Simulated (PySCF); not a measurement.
# How long does PBE0 take for C6H8F3P?

C6H8F3P (SMILES CC1=C(C(F)(F)F)PCC1) has 18 atoms, and is taken here as neutral and with spin multiplicity 1. An NMR calculation at the PBE0/pcSseg-1 level (217 basis functions) needed 41 s in PySCF, on 1 thread of an Arm Neoverse V1.

Neighbour distances include: C–P 1.84 to 1.88 Å, C–F 1.34 Å, C–C 1.35 to 1.53 Å, P–H 1.43 Å. NMR calculations, computed with PySCF 2.14.0 (with in-house routines). Settings: pcSseg-1 (217 functions); density fitting. Each one ran with 1 thread of an Arm Neoverse V1.
- PBE0 (continuum solvent, water): 41 s; mean C shielding 99.5 ppm, mean H shielding 28.55 ppm, HOMO–LUMO gap 6.09 eV
- WP04: 40 s; mean C shielding 85.5 ppm, mean H shielding 29.17 ppm, HOMO–LUMO gap 5.12 eV

No cost ratio is given, since the runs differ in settings.

Times are wall-clock times, each measured once on a shared host, where other jobs can slow it. Results belong to these settings; their convergence is not shown here.
